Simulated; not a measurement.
# What PBE and CCSD(T) cost for C2SSe

C2SSe has 4 atoms, and is taken here as neutral and with spin multiplicity 1. A run at the CCSD(T)/def2-TZVPP level (152 basis functions) finished in 43 s, on 2 threads of an Arm Neoverse V2. Every run below took under a minute.

Neighbour distances: Se–S 2.04 Å, C–Se 1.74 Å, C–C 1.27 Å. Single points, run with an electronic-structure code. Settings: def2-TZVPP (152 functions). Hardware for each run: 2 threads of an Arm Neoverse V2.

| Method | Energy (hartree) | Correlation energy (hartree) | HOMO–LUMO gap (eV) | Wall time | Notes |
| --- | --- | --- | --- | --- | --- |
| PBE-D4 | −2875.20417 | – | – | 2.8 s |  |
| r²SCAN-D4 | −2875.73163 | – | – | 5.5 s |  |
| B3LYP-D4 | −2875.87100 | – | – | 2.9 s |  |
| PBE0-D4 | −2875.29271 | – | 2.71 | 2.6 s |  |
| ωB97M-V | −2875.62524 | – | – | 9.0 s |  |
| CCSD(T) | −2873.73500 | −0.79376 | – | 43 s | 16 frozen orbitals |

With matching settings and hardware, r²SCAN-D4 took about 2.0 times as long as PBE-D4, ωB97M-V about 3.2 times and CCSD(T) about 15 times.

The CCSD(T) run was launched with `dft run in.yaml --threads 2 --pin off --events-out ev --progress --plain --max-ram 4352MiB`.

Times are wall-clock times, each measured once on a host shared with other jobs, which makes it rough. The times of the program are those of a development build of December 2026. Unless noted, its times include a search for a lower state from other starts. The results hold for the settings shown, and need not be converged.
